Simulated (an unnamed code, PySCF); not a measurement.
# C3H8O2Si: results and run times by method

C3H8O2Si (SMILES [SiH3]OC1CCO1) has 14 atoms, and is taken here as neutral and with spin multiplicity 1.

Neighbour distances include: Si–O 1.64 Å, C–O 1.36 to 1.43 Å, C–C 1.53 to 1.54 Å, Si–H 1.46 to 1.47 Å. Single points, run with the unnamed code. Each run used 2 threads of an Intel Xeon at 2.7 GHz.

| Method | Basis | Energy (hartree) | Wall time | Notes |
| --- | --- | --- | --- | --- |
| r²SCAN-D4 | def2-SVP (128 functions) | −558.58828 | 1.9 s | no search from other starts |
| HF | STO-3G (42 functions) | −550.17187 | 0.45 s |  |

No cost ratio is given, since the runs differ in settings.

Neighbour distances include: Si–O 1.64 Å, C–O 1.36 to 1.43 Å, C–C 1.53 to 1.54 Å, Si–H 1.46 to 1.47 Å. NMR calculation with field gradients, run with PySCF 2.14.0 (with in-house routines). Settings: pcSseg-1 (149 functions); density fitting; PBE0. Result: mean C shielding 118.7 ppm, mean H shielding 27.32 ppm, HOMO–LUMO gap 8.38 eV.

The r²SCAN-D4/def2-SVP run was launched with `dft run input.yaml --threads 2 --pin off --max-ram 4350MiB --events-out events.jsonl --progress --plain --runs-dir runs`.

Each time is the wall time of a single run on a host shared with other jobs, which makes it rough. The unnamed code was a development build of December 2026, and later builds may differ in speed. Unless noted, its times include a search for a lower state from other starts. Results belong to these settings; their convergence is not shown here.
